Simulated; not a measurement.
# Si2N2H2 at 2 levels of theory: results, times and hardware

Si2N2H2 has 6 atoms, and is taken here as neutral and with spin multiplicity 1. A run at the r²SCAN-D4/def2-SVP level (74 basis functions) needed 1.9 s, on 1 thread of an Intel Xeon at 2.7 GHz. Every run below took under ten seconds.

Neighbour distances: Si–Si 2.32 Å, Si–N 1.72 to 1.73 Å, Si–H 1.44 Å. Single points, computed with an electronic-structure code. Hardware for each run: 1 thread of an Intel Xeon at 2.7 GHz.
- r²SCAN-D4 (def2-SVP, 74 functions; no search from other starts): 1.9 s; energy −689.22364 hartree, HOMO–LUMO gap 1.54 eV
- HF (STO-3G, 30 functions): 0.22 s; energy −679.65031 hartree

No ratio is drawn from the two times, since the runs differ in settings.

The r²SCAN-D4/def2-SVP run was launched with `dft run input.yaml --threads 1 --pin off --max-ram 2610MiB --events-out events.jsonl --progress --plain --runs-dir runs`.

Times are wall-clock times, each measured once on a shared host, where other jobs can slow it. The times of the program are those of a development build of December 2026. Unless noted, its times include a search for a lower state from other starts. Results belong to these settings; their convergence is not shown here.
